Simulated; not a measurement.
# AlSiHClF2 at 2 levels of theory: results, times and hardware

AlSiHClF2 (SMILES F[Si][AlH-]([F])[Cl]) has 6 atoms, and is taken here with a charge of −1 and with spin multiplicity 1. A run at the r²SCAN-D4/def2-SVPD level (129 basis functions) needed 2.6 s, on 2 threads of an Intel Xeon Platinum 8375C (Ice Lake). Every run below took under ten seconds.

Neighbour distances include: Al–Cl 2.15 Å, Al–Si 2.40 Å, Si–F 1.73 Å, Al–F 1.70 Å. Single points, computed with an electronic-structure code. Hardware for each run: 2 threads of an Intel Xeon Platinum 8375C (Ice Lake).

| Method | Basis | Energy (hartree) | HOMO–LUMO gap (eV) | Wall time | Notes |
| --- | --- | --- | --- | --- | --- |
| r²SCAN-D4 | def2-SVPD (129 functions) | −1192.01135 | 0.91 | 2.6 s | no search from other starts |
| HF | STO-3G (38 functions) | −1175.82901 | – | 0.22 s |  |

No ratio is drawn from the two times, since the runs differ in settings.

The r²SCAN-D4/def2-SVPD run was launched with `dft run input.yaml --threads 2 --pin off --max-ram 4350MiB --events-out events.jsonl --progress --plain --runs-dir runs`.

Each time is the wall time of a single run on a host shared with other jobs, which makes it rough. The program was a development build of December 2026, and later builds may differ in speed. Unless noted, its times include a search for a lower state from other starts. The results hold for the settings shown, and need not be converged.
